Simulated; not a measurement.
# What HF and r²SCAN cost for C5H3N3O

C5H3N3O (SMILES N#Cc1coc(C=N)n1) has 12 atoms, and is taken here as neutral and with spin multiplicity 1. A run at the r²SCAN-D4/def2-SVP level (141 basis functions) needed 2.2 s, on 4 threads of an Arm Neoverse V1. Every run below took under ten seconds.

Neighbour distances include: C–O 1.33 to 1.35 Å, C–N 1.14 to 1.36 Å, C–C 1.38 to 1.46 Å, N–H 1.02 Å. Single points, computed with an electronic-structure code. Each run used 4 threads of an Arm Neoverse V1.
- r²SCAN-D4 (def2-SVP, 141 functions; no search from other starts): 2.2 s; energy −431.20005 hartree
- HF (STO-3G, 48 functions): 0.24 s; energy −423.75137 hartree

No cost ratio is given, since the runs differ in settings.

The r²SCAN-D4/def2-SVP run was launched with `dft run input.yaml --threads 4 --pin off --max-ram 7830MiB --events-out events.jsonl --progress --plain --runs-dir runs`.

Each time is the wall time of a single run on a shared host, where other jobs can slow it. The times of the program are those of a development build of December 2026. Unless noted, its times include a search for a lower state from other starts. The results hold for the settings shown, and need not be converged.
